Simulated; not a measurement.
# What PBE and CCSD(T) cost for MgAlH2

MgAlH2 has 4 atoms, and is taken here as neutral and with spin multiplicity 6, which need not be its ground state. A run at the CCSD(T)/def2-QZVPP level (193 basis functions) finished in 2.3 min, on 4 threads of an Arm Neoverse V2. Every run below took under five minutes.

Neighbour distances: Mg–Al 2.69 Å, Al–H 1.59 to 1.68 Å, Mg–H 1.89 Å. Single points, run with an electronic-structure code.

| Method | Basis | Energy (hartree) | Correlation energy (hartree) | Wall time | Hardware | Notes |
| --- | --- | --- | --- | --- | --- | --- |
| LDA | 6-31G (30 functions) | −441.26984 | – | 0.78 s | 1 thread, AMD EPYC 9R45 (Zen 5) | unrestricted |
| PBE | 6-31G (30 functions) | −443.03689 | – | 1.6 s | 1 thread, AMD EPYC 9R45 (Zen 5) | unrestricted |
| r²SCAN | 6-31G (30 functions) | −443.25238 | – | 3.8 s | 1 thread, AMD EPYC 9R45 (Zen 5) | unrestricted |
| HF | 6-31G (30 functions) | −442.32850 | – | 0.27 s | 1 thread, AMD EPYC 9R45 (Zen 5) | unrestricted |
| B3LYP | 6-31G (30 functions) | −443.32878 | – | 2.9 s | 1 thread, AMD EPYC 9R45 (Zen 5) | unrestricted |
| HSE06 | 6-31G (30 functions) | −443.06580 | – | 3.7 s | 1 thread, AMD EPYC 9R45 (Zen 5) | unrestricted |
| ωB97M-V | 6-31G (30 functions) | −443.22799 | – | 6.5 s | 1 thread, AMD EPYC 9R45 (Zen 5) | unrestricted |
| B2PLYP | 6-31G (30 functions) | −443.03082 | – | 1.1 s | 1 thread, AMD EPYC 9R45 (Zen 5) | 10 frozen orbitals; unrestricted |
| RPA@PBE | 6-31G (30 functions) | −442.41075 | −0.11332 | 2.4 s | 1 thread, AMD EPYC 9R45 (Zen 5) | 10 frozen orbitals; unrestricted |
| MRCISD+Q(7,7) | 6-31G (30 functions) | −442.36839 | – | 0.96 s | 1 thread, AMD EPYC 9R45 (Zen 5) | frozen core; restricted open-shell; density fitting |
| CCSD(T) | 6-31G (30 functions) | −442.36983 | −0.04133 | 1.4 s | 1 thread, AMD EPYC 9R45 (Zen 5) | 10 frozen orbitals; unrestricted |
| CCSD(T) | def2-TZVPP (102 functions) | −442.48161 | −0.08684 | 23 s | 1 × NVIDIA H100 + 2 threads, AMD EPYC 7R13 (Zen 3) | 10 frozen orbitals; unrestricted |
| CCSD(T) | def2-QZVPP (193 functions) | −442.50368 | −0.09155 | 2.3 min | 4 threads, Arm Neoverse V2 | 10 frozen orbitals; unrestricted |
| CCSDT(Q) | 6-31G (30 functions) | −442.37072 | −0.04221 | 2.8 s | 1 thread, AMD EPYC 9R45 (Zen 5) | 10 frozen orbitals; unrestricted |
| CCSDTQ | 6-31G (30 functions) | −442.37076 | −0.04224 | 13 s | 1 thread, AMD EPYC 9R45 (Zen 5) | 10 frozen orbitals; unrestricted |
| full CI | 6-31G (30 functions) | −442.37072 | – | 15 s | 1 thread, AMD EPYC 9R45 (Zen 5) | 10 frozen orbitals; restricted open-shell |

No ratio to PBE/6-31G is drawn for the higher levels, because of different hardware or settings or searches for a lower state. CCSDTQ/6-31G lies 0.93 millihartree below CCSD(T)/6-31G. The T1 diagnostic reaches 0.060, so coupled cluster is less dependable here than usual.

The CCSD(T)/def2-QZVPP run was launched with `dft run in.yaml --threads 4 --pin off --events-out ev --progress --plain --max-ram 9574MiB`.

Times are wall-clock times, each measured once on a host shared with other jobs, which makes it rough. Other jobs may have used the GPU too. The program was a development build of December 2026, and later builds may differ in speed. Unless noted, its times include a search for a lower state from other starts. Results belong to these settings; their convergence is not shown here.
